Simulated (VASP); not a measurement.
# V (Im-3m) in VASP: a series of runs

Aim: see how the results for V move with the level of theory and the settings. Levels: PBEsol, PBE+U. Tasks: vibrations by perturbation theory, elastic constants, single point.

Program: VASP 6.6.1. These are calculated values, not measurements. Logs are shortened: lines on timing, memory, paths and dates and some standing lists are left out, and cuts for length are marked.

### Step 1. The cell of the first run

It takes space group Im-3m (No. 229, cubic). Conventional cell: a = 3.029 Å, b = 3.029 Å, c = 3.029 Å, α = 90.00°, β = 90.00°, γ = 90.00°. V (site symmetry m-3m) has 14 V at 2.62 to 3.03 Å within 3.5 Å.

### Step 2. Vibrations by perturbation theory, PBEsol, collinear spin, ferromagnetic start

INCAR reads:

```
ALGO = Normal
EDIFF = 1E-8
ENCUT = 520
GGA = PS
IBRION = 8
ISIF = 2
ISMEAR = -1
ISPIN = 2
LASPH = True
LCHARG = False
LMAXMIX = 4
LORBIT = 11
LREAL = False
LWAVE = False
MAGMOM = 2
NBANDS = 16
NELM = 150
NSW = 1
PREC = Accurate
SIGMA = 0.05
```

KPOINTS reads:

```
k-points
0
Gamma
  10 10 10
```

POSCAR reads:

```
V
1.0
   -1.5143500000      1.5143500000      1.5143500000
    1.5143500000     -1.5143500000      1.5143500000
    1.5143500000      1.5143500000     -1.5143500000
V
1
Direct
    0.0000000000      0.0000000000      0.0000000000
```

Potentials or basis: VASP PAW PBE potentials, release 64 (V_sv).

Command:

```console
$ cat potpaw_PBE.64/V_sv/POTCAR > POTCAR
$ mpirun -np 1 vasp_std > vasp.out
```

OUTCAR:

```text
EDIFF = 1E-8
   ENCUT = 520
   GGA = PS
   IBRION = 8
   ISIF = 2
   ISMEAR = -1
   ISPIN = 2
   LASPH = True
   LORBIT = 11
   LREAL = False
   NELM = 150
   NSW = 1
   PREC = Accurate

 ion  position               nearest neighbor table
   1  0.000  0.000  0.000-

  LATTYP: Found a body centered cubic cell.
 ALAT       =     3.0287000000

  Lattice vectors:

 A1 = (  -1.5143500000,   1.5143500000,   1.5143500000)
 A2 = (   1.5143500000,  -1.5143500000,   1.5143500000)
 A3 = (   1.5143500000,   1.5143500000,  -1.5143500000)

Analysis of symmetry for initial positions (statically):
=====================================================================
 Subroutine PRICEL returns:
 Original cell was already a primitive cell.

 Routine SETGRP: Setting up the symmetry group for a
 body centered cubic supercell.

 Subroutine GETGRP returns: Found 48 space group operations
 (whereof 48 operations were pure point group operations)
 out of a pool of 48 trial point group operations.

The static configuration has the point symmetry O_h .

Analysis of symmetry for dynamics (positions and initial velocities):
=====================================================================
 Subroutine PRICEL returns:
 Original cell was already a primitive cell.

 Routine SETGRP: Setting up the symmetry group for a
 body centered cubic supercell.

 Subroutine GETGRP returns: Found 48 space group operations
 (whereof 48 operations were pure point group operations)
 out of a pool of 48 trial point group operations.

The dynamic configuration has the point symmetry O_h .

Analysis of structural, dynamic, and magnetic symmetry:
=====================================================================
 Subroutine PRICEL returns:
 Original cell was already a primitive cell.

 Routine SETGRP: Setting up the symmetry group for a
 body centered cubic supercell.

 Subroutine GETGRP returns: Found 48 space group operations
 (whereof 48 operations were pure point group operations)
 out of a pool of 48 trial point group operations.

The overall configuration has the point symmetry O_h .

 Subroutine INISYM returns: Found 48 space group operations
 (whereof 48 operations are pure point group operations),
 and found     1 'primitive' translations

----------------------------------------------------------------------------------------

                                     Primitive cell

  volume of cell :      13.8912

  direct lattice vectors                    reciprocal lattice vectors
    -1.514350000  1.514350000  1.514350000     0.000000000  0.330174662  0.330174662
     1.514350000 -1.514350000  1.514350000     0.330174662  0.000000000  0.330174662
     1.514350000  1.514350000 -1.514350000     0.330174662  0.330174662  0.000000000

  length of vectors
     2.622931140  2.622931140  2.622931140     0.466937486  0.466937486  0.466937486

  position of ions in fractional coordinates (direct lattice)
     0.000000000  0.000000000  0.000000000

  ion indices of the primitive-cell ions
   primitive index   ion index
                 1           1

----------------------------------------------------------------------------------------

 KPOINTS: k-points

Automatic generation of k-mesh.
 Grid dimensions read from file:
 generate k-points for:   10   10   10

 Generating k-lattice:

  Cartesian coordinates                     Fractional coordinates (reciprocal lattice)
     0.000000000  0.033017466  0.033017466     0.100000000  0.000000000  0.000000000
     0.033017466  0.000000000  0.033017466     0.000000000  0.100000000  0.000000000
     0.033017466  0.033017466  0.000000000     0.000000000  0.000000000  0.100000000

  Length of vectors
[... 78 lines left out ...]
  Thomas-Fermi vector in A             =   2.698311
   LORBIT       =     11    0 simple, 1 ext, 2 COOP (PROOUT), +10 PAW based schemes
   GGA     = PS    functional components
   LHFCALC =     F    Hartree Fock is set to
   AEXX    =    0.0000 exact exchange contribution
   IVDW    =     0    specifies the selected vdW correction
   LEPSILON=     F    determine dielectric tensor
   LRPA    =     F    only Hartree local field effects (RPA)
 spin polarized calculation
  energy-cutoff  :      520.00
  volume of cell :       13.89
 maximum number of plane-waves:       386
   NGX =  9   NGY =  9   NGZ =  9

--------------------------------------- Ionic step        1  -------------------------------------------

 number of electron      12.9999997 magnetization       0.0003997

 number of electron      12.9999997 magnetization      -0.0000040

 Free energy of the ion-electron system (eV)
  ---------------------------------------------------
  ext. energy  EPLUGINS =         0.00000000
  ---------------------------------------------------
  free energy    TOTEN  =        -9.60658032 eV

  energy without entropy =       -9.59257603  energy(sigma->0) =       -9.59957818

 E-fermi :   9.1700     XC(G=0): -12.8945

 val. band max:        9.1348767126   @ k =   0.3000   0.0000   0.0000
 cond. band min:       9.1839217829   @ k =  -0.4000   0.4000   0.1000
 fundamental gap:      0.0490450704
 Fermi energy:         9.1700401576

 spin component 1

 k-point     1 :       0.0000    0.0000    0.0000
  band No.  band energies     occupation
      1     -54.3727      1.00000
      2     -27.8198      1.00000
      3     -27.8198      1.00000
      4     -27.8198      1.00000
      5       2.6552      1.00000
      6       9.5595      0.00041
[... 435 lines left out ...]
      5       5.6712      1.00000
      6       8.8310      0.99887
[... 8 lines left out ...]
     15      34.0756      0.00000
     16      36.1396      0.00000

 [... further k-points ...]

 spin component 2

 k-point     1 :       0.0000    0.0000    0.0000
  band No.  band energies     occupation
      1     -54.3727      1.00000
      2     -27.8198      1.00000
      3     -27.8198      1.00000
      4     -27.8198      1.00000
      5       2.6552      1.00000
      6       9.5595      0.00041
[... 435 lines left out ...]
      5       5.6712      1.00000
      6       8.8310      0.99887
[... 8 lines left out ...]
     15      34.0756      0.00000
     16      36.1396      0.00000

 [... further k-points ...]
[... 5 lines left out ...]
  --------------------------------------------------------------------------------------
  -------------------------------------------------------------------------------------
  Total       -0.9692075     -0.9692075     -0.9692075      0.0000000      0.0000000      0.0000000
  in kB     -111.7862952   -111.7862952   -111.7862952      0.0000000      0.0000000      0.0000000
  external PRESSURE =    -111.7862952 kB  Pullay stress =       0.0000000 kB

 VOLUME and BASIS-vectors are now :
 -----------------------------------------------------------------------------
  energy-cutoff  :      520.00
  volume of cell :       13.89
      direct lattice vectors                 reciprocal lattice vectors
    -1.514350000  1.514350000  1.514350000     0.000000000  0.330174662  0.330174662
     1.514350000 -1.514350000  1.514350000     0.330174662  0.000000000  0.330174662
     1.514350000  1.514350000 -1.514350000     0.330174662  0.330174662  0.000000000

 POSITION                                       TOTAL-FORCE (eV/Angst)
 -----------------------------------------------------------------------------------
      0.00000      0.00000      0.00000        -0.000000      0.000000     -0.000000
 -----------------------------------------------------------------------------------
    total drift:                                0.000000     -0.000000      0.000000

  FREE ENERGIE OF THE ION-ELECTRON SYSTEM (eV)
  ---------------------------------------------------
  free  energy   TOTEN  =        -9.6065803166 eV

  energy  without entropy=       -9.5925760335  energy(sigma->0) =       -9.59957818

[... ionic steps 2 to 3 ...]

--------------------------------------- Ionic step        4  -------------------------------------------

 Free energy of the ion-electron system (eV)
  ---------------------------------------------------
  ---------------------------------------------------
  free energy    TOTEN  =        -0.93117510 eV

  energy without entropy =       -0.93117510

------------------------ aborting loop because EDIFF is reached ----------------------------------------

 INTERNAL STRAIN TENSOR  FOR ION    1  DIRECTION 1   (eV/Angst):
 -----------------------------------------------------------------------------
     0.01799  0.00000  0.00000
     0.00000  0.00601 -0.00000
     0.00000 -0.00000  0.00601

 INTERNAL STRAIN TENSOR FOR ION    1 for displacements in x,y,z  (eV/Angst):
          X           Y           Z          XY          YZ          ZX
  --------------------------------------------------------------------------------
  x     0.00000     0.00000     0.00000     0.00000     0.00000     0.00000
  y     0.00000     0.00000     0.00000     0.00000     0.00000     0.00000
  z     0.00000     0.00000     0.00000     0.00000     0.00000     0.00000

 SECOND DERIVATIVES (NOT SYMMETRIZED)
 ------------------------------------
               1X          1Y          1Z
  1X    -0.040577    0.000000    0.000000
  1Y     0.000000   -0.040577    0.000000
  1Z     0.000000    0.000000   -0.040577

 Eigenvectors and eigenvalues of the dynamical matrix
 ----------------------------------------------------

   1 f  =    0.441224 THz     2.772293 2PiTHz   14.717651 cm-1     1.824755 meV
             X         Y         Z           dx          dy          dz
      0.000000  0.000000  0.000000     1.000000    0.000000    0.000000

   2 f  =    0.441224 THz     2.772293 2PiTHz   14.717651 cm-1     1.824755 meV
             X         Y         Z           dx          dy          dz
      0.000000  0.000000  0.000000     0.000000    1.000000    0.000000

   3 f  =    0.441224 THz     2.772293 2PiTHz   14.717651 cm-1     1.824755 meV
             X         Y         Z           dx          dy          dz
      0.000000  0.000000  0.000000     0.000000    0.000000    1.000000

--------------------------------------------------------------------------------------------------------

 ELASTIC MODULI CONTR FROM IONIC RELAXATION (kBar)
 Direction    XX          YY          ZZ          XY          YZ          ZX
 --------------------------------------------------------------------------------
 XX           0.0000      0.0000      0.0000      0.0000      0.0000      0.0000
 YY           0.0000      0.0000      0.0000      0.0000      0.0000      0.0000
 ZZ           0.0000      0.0000      0.0000      0.0000      0.0000      0.0000
 XY           0.0000      0.0000      0.0000      0.0000      0.0000      0.0000
 YZ           0.0000      0.0000      0.0000      0.0000      0.0000      0.0000
 ZX           0.0000      0.0000      0.0000      0.0000      0.0000      0.0000
 --------------------------------------------------------------------------------

 total charge

# of ion       s       p       d       tot
------------------------------------------
    1        2.335   6.221   3.042  11.597

 magnetization (x)

# of ion       s       p       d       tot
------------------------------------------
    1        0.000  -0.000  -0.000  -0.000
```

It took 66 s on 1 thread of Intel Xeon Platinum 8488C (Sapphire Rapids), shared host; peak memory 0.2 GiB.

What came out:

| Item | Value |
| --- | --- |
| Net moment | 0.00 μB per cell |
| Valence electrons inside the program's atomic spheres | V 11.60 |

Caveat: the cell stands under pressure or tension, which shifts response properties; the PAW data sets were made with another functional, which shifts forces and pressure a little.

### Step 3. Elastic constants, PBEsol, collinear spin, ferromagnetic start

INCAR reads:

```
ALGO = Normal
EDIFF = 1E-8
ENCUT = 600
GGA = PS
IBRION = 6
ISIF = 3
ISMEAR = -1
ISPIN = 2
LASPH = T
LCHARG = F
LMAXMIX = 4
LORBIT = 11
LREAL = F
LWAVE = F
MAGMOM = 2
NBANDS = 16
NELM = 150
NFREE = 2
NSW = 1
POTIM = 0.015
PREC = Accurate
SIGMA = 0.05
```

KPOINTS is that of step 2.

POSCAR is that of step 2.

Potentials or basis: VASP PAW PBE potentials, release 64 (V_sv).

Command:

```console
$ cat potpaw_PBE.64/V_sv/POTCAR > POTCAR
$ mpirun -np 1 vasp_std > vasp.out
```

It took 7.8 min on 1 thread of Intel Xeon Platinum 8488C (Sapphire Rapids), shared host; peak memory 0.34 GiB.

It converged, with:

```
Net moment                                            : 0.00 μB per cell
Valence electrons inside the program's atomic spheres : V 11.60
Elastic constants C11, C12, C44                       : 246, 109, 25 GPa
Voigt bulk modulus                                    : 155 GPa
```

Elastic tensor in Voigt notation (GPa, in the Cartesian axes of the cell as first typed):
```
246 109 109   0   0   0
109 246 109   0   0   0
109 109 246   0   0   0
  0   0   0  25   0   0
  0   0   0   0  25   0
  0   0   0   0   0  25
```

Clamped-ion elastic tensor (GPa):
```
246 109 109   0   0   0
109 246 109   0   0   0
109 109 246   0   0   0
  0   0   0  25   0   0
  0   0   0   0  25   0
  0   0   0   0   0  25
```

On the elastic constants: the cell is under a tension of 11.3 GPa (a pressure of −11.3 GPa), the mean of the first three numbers on OUTCAR's first "in kB" line. That line isn't among those quoted here. By the convention of its IBRION = 6 tables, VASP leaves the pressure out of the nine constants of the upper-left block (C11, C12, …, C33). The slopes of stress against strain, which give the moduli and decide stability, include it. So 11.3 GPa was taken from those nine, and the others, such as C44, are unchanged. That makes C11 246 GPa in place of 258, and the Voigt bulk modulus 155 GPa in place of 166.

Caveat: the cell is under stress, which shifts elastic constants; the PAW data sets were made with another functional, which shifts forces and pressure a little.

(Part 1 of 2 ends here.)
